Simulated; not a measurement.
# The cost of calculations on C10H24F2HfN6

C10H24F2HfN6 has 43 atoms, and is taken here with a charge of +1 and with spin multiplicity 2. A run at the PBE0-D4/def2-TZVP level (742 basis functions) took 18 s, on one NVIDIA H100 GPU and 2 threads of an AMD EPYC 7R13 (Zen 3).

Neighbour distances include: Hf–F 1.95 Å, Hf–N 2.22 to 2.26 Å, Hf–C 2.69 Å, C–N 1.34 to 1.45 Å. Single points, computed with an electronic-structure code. Settings: def2-TZVP (742 functions); unrestricted; no search from other starts; density fitting; core potential. Hardware for each run: one NVIDIA H100 GPU and 2 threads of an AMD EPYC 7R13 (Zen 3).

| Method | Energy (hartree) | Wall time | Notes |
| --- | --- | --- | --- |
| PBE-D4 | −971.06311 | 16 s | started from an earlier run |
| revPBE-D4 | −971.99193 | 13 s | started from an earlier run |
| PBE0-D4 | −971.07372 | 18 s |  |

No ratio to PBE-D4 is drawn for PBE0-D4, since the runs differ in settings.

The starting geometry is the same as above. Geometry optimisation, run with an electronic-structure code. Settings: def2-SVP (404 functions); unrestricted; no search from other starts; density fitting; core potential. r²SCAN-D4 took 59 s on one NVIDIA H100 GPU and 2 threads of an AMD EPYC 7R13 (Zen 3). Result: energy −970.61353 hartree.

The PBE0-D4/def2-TZVP run was launched with `dft run in.yaml --threads 2 --pin off --events-out ev --progress --plain --max-ram 32768MiB --backend cuda --devices 0, --max-vram 18GiB`.

Each time is the wall time of a single run on a host shared with other jobs, which makes it rough. Other jobs may have used the GPU too. The times of the program are those of a development build of December 2026. The results hold for the settings shown, and need not be converged.
